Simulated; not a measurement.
# What PBE and CCSD(T) cost for MgGeH4

MgGeH4 has 6 atoms, and is taken here as neutral and with spin multiplicity 1. A run at the CCSD(T)/def2-TZVPP level (136 basis functions) took 6.0 s, on 2 threads of an Intel Xeon 6975P-C (Granite Rapids). Every run below took under ten seconds.

Neighbour distances: Ge–H 1.53 to 1.54 Å. No bond of normal length joins Mg and GeH4, which come within 3.81 Å. Single points, computed with an electronic-structure code. Settings: def2-TZVPP (136 functions). Each one ran with 2 threads of an Intel Xeon 6975P-C (Granite Rapids).
- PBE-D4: 0.60 s; energy −2279.00655 hartree
- r²SCAN-D4: 1.1 s; energy −2279.40918 hartree
- B3LYP-D4: 0.85 s; energy −2279.54004 hartree
- PBE0-D4: 0.80 s; energy −2279.08432 hartree, HOMO–LUMO gap 4.67 eV
- ωB97M-V: 2.6 s; energy −2279.31211 hartree
- CCSD(T) (10 frozen orbitals): 6.0 s; energy −2277.79565 hartree, correlation energy −0.51304 hartree

With matching settings and hardware, ωB97M-V took about 2.4 times as long as r²SCAN-D4, and CCSD(T) about 5.5 times. No ratio to r²SCAN-D4 is drawn for B3LYP-D4 or PBE0-D4, because of a very short run.

The CCSD(T) run was launched with `dft run in.yaml --threads 2 --pin off --events-out ev --progress --plain --max-ram 4352MiB`.

Each time is the wall time of a single run on a host shared with other jobs, which makes it rough. The program was a development build of December 2026, and later builds may differ in speed. Unless noted, its times include a search for a lower state from other starts. Results belong to these settings; their convergence is not shown here.
